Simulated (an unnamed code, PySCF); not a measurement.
# How long does B2GP-PLYP take for C3H8S?

C3H8S has 12 atoms, and is taken here with a charge of −1 and with spin multiplicity 2. A run at the B2GP-PLYP/aug-cc-pVTZ level (372 basis functions) took 4.1 min in the unnamed code, on 4 threads of an Arm Neoverse V1.

Neighbour distances: C–S 1.86 Å, C–C 1.52 Å, S–H 1.35 Å, C–H 1.10 to 1.11 Å. Single points, computed with PySCF 2.14.0 (with in-house routines). Settings: ma-def2-TZVP (194 functions); unrestricted; density fitting.
- BLYP-D3(BJ): energy −517.29433 hartree
- B3LYP-D3(BJ): energy −517.39766 hartree
- PBE0-D3(BJ): energy −517.07266 hartree

The highest filled level lies above zero in at least one run, where the extra charge is then held only by the finite basis.

Another geometry was used too. Neighbour distances: C–S 1.74 Å, C–C 1.46 Å, S–H 1.29 Å, C–H 1.05 Å. The geometry need not be a minimum. Single point, run with the unnamed code. Settings: aug-cc-pVTZ (372 functions); unrestricted. B2GP-PLYP (8 frozen orbitals) took 4.1 min on 4 threads of an Arm Neoverse V1. Result: energy −517.04213 hartree.

The B2GP-PLYP/aug-cc-pVTZ run was launched with `dft run in.yaml --threads 4 --pin off --events-out ev --progress --plain --max-ram 10444MiB`.

Each time is the wall time of a single run on a shared host, where other jobs can slow it. The unnamed code was a development build of December 2026, and later builds may differ in speed. Unless noted, its times include a search for a lower state from other starts. The results hold for the settings shown, and need not be converged.
